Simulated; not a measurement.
Timings for CH5AlBrNO: LDA, CCSD(T) and more

CH5AlBrNO (SMILES C[O][Al]([NH2])[Br]) has 10 atoms, and is taken here as neutral and with spin multiplicity 1. A run at the CCSD(T)/def2-TZVPP level (253 basis functions) took 2.2 min, on 4 threads of an Intel Xeon Platinum 8488C (Sapphire Rapids).

Neighbour distances include: Al–Br 2.25 Å, Al–O 1.67 Å, Al–N 1.75 Å, C–O 1.40 Å. Single points, computed with an electronic-structure code. Hardware for each run: 4 threads of an Intel Xeon Platinum 8488C (Sapphire Rapids).

Method      Basis                       Energy (hartree)  Correlation energy (hartree)  HOMO–LUMO gap (eV)  Dipole (D)  Wall time  Notes
LDA         def2-TZVPP (253 functions)  −2981.93544       –                             4.92                –           1.1 s
BLYP-D4     def2-TZVPP (253 functions)  −2987.90807       –                             4.91                –           1.6 s
B97M-V      def2-TZVPP (253 functions)  −2987.36359       –                             5.56                –           6.0 s
r²SCAN-D4   def2-TZVPP (253 functions)  −2987.78738       –                             5.76                1.40        3.2 s      also forces
HSE06-D4    def2-TZVPP (253 functions)  −2987.30582       –                             6.49                –           2.8 s
PBE0-D4     def2-TZVPP (253 functions)  −2987.31641       –                             7.27                –           2.4 s
r²SCANh-D4  def2-TZVPP (253 functions)  −2987.77618       –                             6.56                –           3.7 s
B2PLYP      def2-TZVPP (253 functions)  −2987.29316       –                             –                   –           4.4 s      17 frozen orbitals
MP2         def2-QZVPP (480 functions)  −2986.08362       −1.34083                      –                   –           17 s       17 frozen orbitals
RPA@PBE     def2-TZVPP (253 functions)  −2986.13962       −1.52120                      –                   –           5.5 s      17 frozen orbitals
CCSD(T)     def2-TZVPP (253 functions)  −2985.71277       −1.03518                      –                   –           2.2 min    17 frozen orbitals

On like hardware and at like settings, B2PLYP/def2-TZVPP took about 4.2 times as long as LDA/def2-TZVPP, RPA@PBE/def2-TZVPP about 5.2 times and CCSD(T)/def2-TZVPP about 120 times. No ratio to LDA/def2-TZVPP is drawn for r²SCAN-D4/def2-TZVPP or MP2/def2-QZVPP, since the runs differ in settings.

The CCSD(T)/def2-TZVPP run was launched with:
    dft run in.yaml --threads 4 --pin off --events-out ev --progress --plain --max-ram 10444MiB

Each time is the wall time of a single run on a shared host, where other jobs can slow it. The program was a development build of December 2026, and later builds may differ in speed. Unless noted, its times include a search for a lower state from other starts. Results belong to these settings; their convergence is not shown here.
